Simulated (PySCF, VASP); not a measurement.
# Timings for GeClF: G₀W₀@PBE0 and more

The system is GeClF in a periodic box. A run at the G₀W₀@PBE0 level (3 atoms, 1×1×1 k mesh) took 48 s in PySCF, on 2 threads of an Intel Xeon Platinum 8488C (Sapphire Rapids), building on an earlier run.

Cell: 3 atoms, edges of 11.000, 12.000 and 10.000 Å, angles of 90°. Single points, run with PySCF 2.14.0. Settings: Gaussian basis pob-tzvp-rev2 (all-electron); a 1×1×1 k mesh; no spin polarisation; integrals read from an earlier run. Each run used 2 threads of an Intel Xeon Platinum 8488C (Sapphire Rapids).
- RPA@PBE (15 frozen bands; time includes a second solve with a finite-size correction): 30 s; correlation energy −7.531 eV/atom
- G₀W₀@PBE0 (15 frozen bands): 48 s; gap 10.19 eV

No ratio is drawn from the two times, because of a start from an earlier run. The 10.19 eV of G₀W₀@PBE0 is a quasiparticle gap; its starting point has 5.81 eV.

Cell: 3 atoms, edges of 11.000, 12.000 and 10.000 Å, angles of 90°. Its atoms' positions may differ from those above. Single points with forces and stress, computed with VASP 6.6.1. Settings: plane waves to 520 eV with PAW (Cl, F, Ge_d); a 1×1×1 k mesh; no spin polarisation. Each run used 1 MPI rank on an AMD EPYC 7R13 (Zen 3).
- PBE (also fields on a grid): gap 3.75 eV, largest force 0.787 eV/Å
- r²SCAN0 (PRECFOCK = Fast): gap 5.95 eV, largest force 0.216 eV/Å

From PBE to r²SCAN0 the gap goes from 3.75 to 5.95 eV.

The G₀W₀@PBE0 run was launched with `OMP_NUM_THREADS=2 python -u run.py > log`.

Times are wall-clock times, each measured once on a shared host, where other jobs can slow it. Gaps lie between the cell's highest filled and lowest empty level on the k mesh. Results belong to these settings; their convergence is not shown here.
